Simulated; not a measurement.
# HfO: results and run times by method

HfO has 2 atoms, and is taken here with a charge of +1 and with spin multiplicity 6, which need not be its ground state. A run at the CCSD(T)/def2-QZVPP level (138 basis functions) took 24 s, on one NVIDIA H100 GPU and 2 threads of an AMD EPYC 7R13 (Zen 3). Every run below took under a minute.

Neighbour distances: Hf–O 1.91 Å. Single points, computed with an electronic-structure code. Settings: unrestricted; core potential.

| Method | Basis | Energy (hartree) | Correlation energy (hartree) | Wall time | Hardware | Notes |
| --- | --- | --- | --- | --- | --- | --- |
| PBE | def2-SVP (46 functions) | −122.48218 | – | 10 s | 1 thread, Intel Xeon 6975P-C (Granite Rapids) |  |
| r²SCAN | def2-SVP (46 functions) | −122.54005 | – | 21 s | 1 thread, Intel Xeon 6975P-C (Granite Rapids) |  |
| HF | def2-SVP (46 functions) | −121.80107 | – | 0.99 s | 1 thread, Intel Xeon 6975P-C (Granite Rapids) |  |
| B3LYP | def2-SVP (46 functions) | −122.56150 | – | 7.5 s | 1 thread, Intel Xeon 6975P-C (Granite Rapids) |  |
| PBE0 | def2-SVP (46 functions) | −122.46335 | – | 3.7 s | 1 thread, Intel Xeon 6975P-C (Granite Rapids) |  |
| ωB97M-V | def2-SVP (46 functions) | −122.44718 | – | 24 s | 1 thread, Intel Xeon 6975P-C (Granite Rapids) |  |
| B2PLYP | def2-SVP (46 functions) | −122.31655 | – | 5.5 s | 1 thread, Intel Xeon 6975P-C (Granite Rapids) | 5 frozen orbitals |
| RPA@PBE | def2-SVP (46 functions) | −122.04460 | −0.25899 | 10 s | 1 thread, Intel Xeon 6975P-C (Granite Rapids) | 5 frozen orbitals |
| CCSD(T) | def2-SVP (46 functions) | −121.94051 | −0.13944 | 18 s | 1 thread, Intel Xeon 6975P-C (Granite Rapids) | 5 frozen orbitals |
| CCSD(T) | def2-QZVPP (138 functions) | −122.11862 | −0.20321 | 24 s | 1 × NVIDIA H100 + 2 threads, AMD EPYC 7R13 (Zen 3) | 5 frozen orbitals |
| CCSDT(Q) | def2-SVP (46 functions) | −121.94097 | −0.13990 | 45 s | 1 thread, Intel Xeon 6975P-C (Granite Rapids) | 5 frozen orbitals |

No ratio to PBE/def2-SVP is drawn for the higher levels, because of different hardware or settings or searches for a lower state. CCSDT(Q)/def2-SVP lies 0.46 millihartree below CCSD(T)/def2-SVP.

The CCSD(T)/def2-QZVPP run was launched with `dft run in.yaml --threads 2 --pin off --events-out ev --progress --plain --max-ram 16896MiB --backend cuda --devices 0, --max-vram 18GiB`.

Each time is the wall time of a single run on a shared host, where other jobs can slow it. Other jobs may have used the GPU too. The program was a development build of December 2026, and later builds may differ in speed. Unless noted, its times include a search for a lower state from other starts. The results hold for the settings shown, and need not be converged.
